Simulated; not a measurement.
# Timings for CHBrISi: HF and r²SCAN

CHBrISi (SMILES Br[C]=[SiH]I) has 5 atoms, and is taken here as neutral and with spin multiplicity 2. A run at the r²SCAN-D4/def2-SVP level (95 basis functions) finished in 4.8 s, on 2 threads of an Intel Xeon at 2.7 GHz. Every run below took under ten seconds.

Neighbour distances: Si–I 2.48 Å, C–Br 1.88 Å, Si–C 1.79 Å, Si–H 1.44 Å. Single points, computed with an electronic-structure code. Settings: unrestricted. Each run used 2 threads of an Intel Xeon at 2.7 GHz.

| Method | Basis | Energy (hartree) | Wall time | Notes |
| --- | --- | --- | --- | --- |
| r²SCAN-D4 | def2-SVP (95 functions) | −3199.58183 | 4.8 s | no search from other starts; core potential |
| HF | STO-3G (60 functions) | −9718.85917 | 3.9 s |  |

No cost ratio is given, since the runs differ in settings. ⟨S²⟩ of the unrestricted determinant reaches 1.51, against 0.75 for a pure spin state.

The r²SCAN-D4/def2-SVP run was launched with `dft run input.yaml --threads 2 --pin off --max-ram 4350MiB --events-out events.jsonl --progress --plain --runs-dir runs`.

Each time is the wall time of a single run on a shared host, where other jobs can slow it. The program was a development build of December 2026, and later builds may differ in speed. Unless noted, its times include a search for a lower state from other starts. The results hold for the settings shown, and need not be converged.
